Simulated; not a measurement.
# How long does CCSD(T) take for SnSi2HCl?

SnSi2HCl has 5 atoms, and is taken here as neutral and with spin multiplicity 1. A run at the CCSD(T)/def2-SVP level (85 basis functions) needed 2.7 s, on 1 thread of an AMD EPYC 9R45 (Zen 5). Every run below took under ten seconds.

Neighbour distances include: Sn–Cl 2.95 Å, Sn–Si 2.59 to 2.83 Å, Si–Cl 2.20 Å, Si–Si 2.21 Å. Single points, run with an electronic-structure code. Settings: core potential. Each one ran with 1 thread of an AMD EPYC 9R45 (Zen 5).
- MP2 (def2-TZVPP, 190 functions; 19 frozen orbitals): 4.2 s; energy −1252.03823 hartree, correlation energy −0.72759 hartree
- CCSD(T) (def2-SVP, 85 functions; 19 frozen orbitals): 2.7 s; energy −1251.41435 hartree, correlation energy −0.46971 hartree

No cost ratio is given, since the runs differ in settings.

The CCSD(T)/def2-SVP run was launched with `dft run input.yaml --threads 1 --pin off --max-ram 2610MiB --events-out events.jsonl --progress --plain --runs-dir runs`.

Times are wall-clock times, each measured once on a host shared with other jobs, which makes it rough. The times of the program are those of a development build of December 2026. Unless noted, its times include a search for a lower state from other starts. The results hold for the settings shown, and need not be converged.
